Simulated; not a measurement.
# How long does HSE06 take for Si63Se?

The system is a supercell of composition Si63Se with a charge of −1 per cell. A run at the HSE06 level (64 atoms, 1×1×1 shifted k mesh) took 41 s, on one NVIDIA GB300 GPU and 8 threads of an Arm Neoverse V2.

Cell: 64 atoms, edges of 10.866 Å, angles of 90°, 20.04 Å³ per atom. Single points with forces, populations and analysis of states, run with an electronic-structure code. Settings: a 1×1×1 shifted k mesh; spin-polarised; symmetry off. Hardware for each run: one NVIDIA GB300 GPU and 8 threads of an Arm Neoverse V2.
- r²SCAN (plane waves to 500 eV with PAW): 8.6 s; gap 0.06 eV, largest force 0.096 eV/Å, net moment 0.98 μB
- HSE06 (plane waves to 420 eV with PAW): 41 s; largest force 0.102 eV/Å

No cost ratio is given, since the runs differ in settings. At one k point in this cell, the results of HSE06 may be off.

The HSE06 run was launched with `dft run in.yaml --threads 8 --pin off --max-ram 118750MiB --runs-dir r --events-out ev --progress --plain --backend cuda --devices 0,`.

Times are wall-clock times, each measured once on a host shared with other jobs, which makes it rough. Other jobs may have used the GPU too. The program was a development build of December 2026, and later builds may differ in speed. With spin, its times can include a search for a lower state. Gaps lie between the cell's highest filled and lowest empty level on the k mesh. The results hold for the settings shown, and need not be converged.
